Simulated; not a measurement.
What PBE and CCSD(T) cost for CH3N3O

CH3N3O (SMILES N#N.NC=O) has 8 atoms, and is taken here as neutral and with spin multiplicity 1. A run at the CCSD(T)/def2-TZVPPD level (239 basis functions) took 33 s, on 4 threads of an Intel Xeon 6975P-C (Granite Rapids).

Neighbour distances include: N–N 1.09 Å, C–O 1.21 Å, C–N 1.35 Å, N–H 1.00 to 1.01 Å. No bond of normal length joins N2 and CH3NO, which come within 2.50 Å. Single points, computed with an electronic-structure code. Each run used 4 threads of an Intel Xeon 6975P-C (Granite Rapids).

Method     Basis                        Energy (hartree)  Correlation energy (hartree)  HOMO–LUMO gap (eV)  Wall time  Notes
BLYP-D4    def2-TZVPPD (239 functions)  −279.50323        –                             –                   1.1 s
PBE-D4     def2-TZVPPD (239 functions)  −279.23838        –                             –                   0.95 s
B97M-V     def2-TZVPPD (239 functions)  −279.49469        –                             –                   3.3 s
r²SCAN-D4  def2-TZVPPD (239 functions)  −279.39589        –                             –                   1.6 s
HF         STO-3G (28 functions)        −274.17967        –                             –                   0.10 s
B3LYP-D4   def2-TZVPPD (239 functions)  −279.55603        –                             –                   1.4 s
HSE06-D4   def2-TZVPPD (239 functions)  −279.21843        –                             –                   1.5 s
PBE0-D4    def2-TZVPPD (239 functions)  −279.23204        –                             7.18                1.2 s
B2PLYP     def2-TZVPPD (239 functions)  −279.35298        –                             –                   2.7 s      5 frozen orbitals
MP2        def2-QZVPPD (417 functions)  −279.05765        −1.04508                      –                   10 s       5 frozen orbitals
CCSD(T)    def2-TZVPPD (239 functions)  −279.03365        −1.03244                      –                   33 s       5 frozen orbitals

With matching settings and hardware, PBE0-D4/def2-TZVPPD took about 1.1 times as long as BLYP-D4/def2-TZVPPD, B2PLYP/def2-TZVPPD about 2.5 times and CCSD(T)/def2-TZVPPD about 30 times. No ratio to BLYP-D4/def2-TZVPPD is drawn for MP2/def2-QZVPPD, since the runs differ in settings.

The CCSD(T)/def2-TZVPPD run was launched with:
    dft run in.yaml --threads 4 --pin off --events-out ev --progress --plain --max-ram 9574MiB

Each time is the wall time of a single run on a shared host, where other jobs can slow it. The program was a development build of December 2026, and later builds may differ in speed. Unless noted, its times include a search for a lower state from other starts. Results belong to these settings; their convergence is not shown here.
